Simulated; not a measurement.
# How long does r²SCAN take for W3Re4P?

The system is a crystal of composition W3Re4P. A run at the r²SCAN level (8 atoms, 12×12×2 k mesh) finished in 24 s, on 1 thread of an Intel Xeon 6975P-C (Granite Rapids).

Cell: 8 atoms, space group P-6m2, edges of 2.864, 2.864 and 17.053 Å, angles of 90°, 90° and 120°, 15.14 Å³ per atom. Single points with forces and stress, computed with an electronic-structure code. Settings: a 12×12×2 k mesh; no spin polarisation. Each run used 1 thread of an Intel Xeon 6975P-C (Granite Rapids).

| Method | Basis | Gap (eV) | Pressure (GPa) | Largest force (eV/Å) | Wall time |
| --- | --- | --- | --- | --- | --- |
| PBE | PAW, 420 eV | none | 0.0 | 0.026 | 11 s |
| r²SCAN | PAW, 500 eV | none | −5.3 | 0.156 | 24 s |

No cost ratio is given, since the runs differ in settings.

The r²SCAN run was launched with `dft run input.yaml --threads 1 --pin off --max-ram 2560MiB --backend cpu --events-out ev --progress --plain --runs-dir out`.

Each time is the wall time of a single run on a shared host, where other jobs can slow it. The times of the program are those of a development build of December 2026. Results belong to these settings; their convergence is not shown here.
